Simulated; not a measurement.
# How long does HSE06 take for NaSi47C48?

The system is a supercell of composition NaSi47C48. A run at the HSE06 level (96 atoms, 1×1×1 shifted k mesh) needed 3.8 min, on 8 threads of an Intel Xeon 6975P-C (Granite Rapids), building on an earlier run. Every run below took under five minutes.

Cell: 96 atoms, edges of 10.718, 10.718 and 10.129 Å, angles of 90°, 90° and 120°, 10.50 Å³ per atom. Single points with forces, computed with an electronic-structure code. Settings: spin-polarised; total moment held. Each run used 8 threads of an Intel Xeon 6975P-C (Granite Rapids).
- PBE (plane waves to 420 eV with PAW (an earlier set); 2×2×2 shifted mesh; started from an earlier run; also populations, field gradients and analysis of states): 57 s; gap 0.49 eV, largest force 0.104 eV/Å, net moment 1.00 μB
- r²SCAN (plane waves to 500 eV with PAW (an earlier set); 1×1×1 shifted mesh): 27 s; gap 0.69 eV, largest force 0.162 eV/Å, net moment 1.00 μB
- HSE06 (plane waves to 420 eV with PAW (an earlier set); 1×1×1 shifted mesh; started from an earlier run; also populations, field gradients and analysis of states): 3.8 min; largest force 0.314 eV/Å

No ratio to PBE is drawn for r²SCAN or HSE06, since the runs differ in settings. At one k point in this cell, the results of HSE06 may be off.

The HSE06 run was launched with `dft run input.yaml --threads 8 --pin off --max-ram 19783MiB --backend cpu --events-out ev --progress --plain --runs-dir out`.

Times are wall-clock times, each measured once on a shared host, where other jobs can slow it. The times of the program are those of a development build of December 2026. With spin, its times can include a search for a lower state. Gaps lie between the cell's highest filled and lowest empty level on the k mesh. The results hold for the settings shown, and need not be converged.
